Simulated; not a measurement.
# The cost of calculations on C4H12FNSi

C4H12FNSi (SMILES CC(C)CN[SiH2]F) has 19 atoms, and is taken here as neutral and with spin multiplicity 3, which need not be its ground state. A run at the PBE0/def2-SVPD level (243 basis functions) took 20 s, on 4 threads of an Arm Neoverse V1. Every run below took under a minute.

Neighbour distances include: Si–F 1.64 Å, Si–N 1.71 Å, C–N 1.46 Å, C–C 1.53 to 1.54 Å. Single point, computed with an electronic-structure code. Settings: def2-SVPD (243 functions); unrestricted. PBE0 took 20 s on 4 threads of an Arm Neoverse V1. Result: energy −602.82270 hartree.

Another geometry was used too. Neighbour distances include: Si–F 1.62 Å, Si–N 1.71 Å, C–N 1.45 Å, C–C 1.53 to 1.54 Å. Single point, run with an electronic-structure code. Settings: def2-SVP (162 functions); unrestricted; no search from other starts. r²SCAN-D4 took 5.1 s on 4 threads of an Arm Neoverse V1. Result: energy −603.05906 hartree.

The PBE0/def2-SVPD run was launched with `dft run input.yaml --threads 4 --pin off --max-ram 7830MiB --events-out events.jsonl --progress --plain --runs-dir runs`.

Times are wall-clock times, each measured once on a host shared with other jobs, which makes it rough. The times of the program are those of a development build of December 2026. Unless noted, its times include a search for a lower state from other starts. Results belong to these settings; their convergence is not shown here.
